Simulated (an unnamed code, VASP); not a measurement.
# Li3Cd2Pb2: results and run times by method

The system is a crystal of composition Li3Cd2Pb2. A run at the r²SCAN level (7 atoms, 6×6×8 k mesh) needed 94 s in the unnamed code, on 1 thread of an Arm Neoverse V1.

Cell: 7 atoms, space group C2/m, edges of 6.157, 6.157 and 6.067 Å, angles of 111.6°, 111.6° and 107°, 24.71 Å³ per atom. Single point with forces and stress, run with VASP 6.6.1. Settings: plane waves to 520 eV with PAW (Cd, Li_sv, Pb_d); a 6×6×8 k mesh; no spin polarisation; PBE. Result: no gap.

Another cell: 7 atoms, space group C2/m, edges of 6.159, 6.159 and 6.066 Å, angles of 111.6°, 111.6° and 106.9°, 24.70 Å³ per atom. Single point with forces and stress, run with the unnamed code. Settings: plane waves to 500 eV with PAW; a 6×6×8 k mesh; no spin polarisation. r²SCAN took 94 s on 1 thread of an Arm Neoverse V1. Result: no gap, pressure −1.0 GPa.

The r²SCAN run was launched with `dft run input.yaml --threads 1 --pin off --max-ram 2560MiB --backend cpu --events-out ev --progress --plain --runs-dir out`.

Times are wall-clock times, each measured once on a shared host, where other jobs can slow it. The times of the unnamed code are those of a development build of December 2026. Results belong to these settings; their convergence is not shown here.
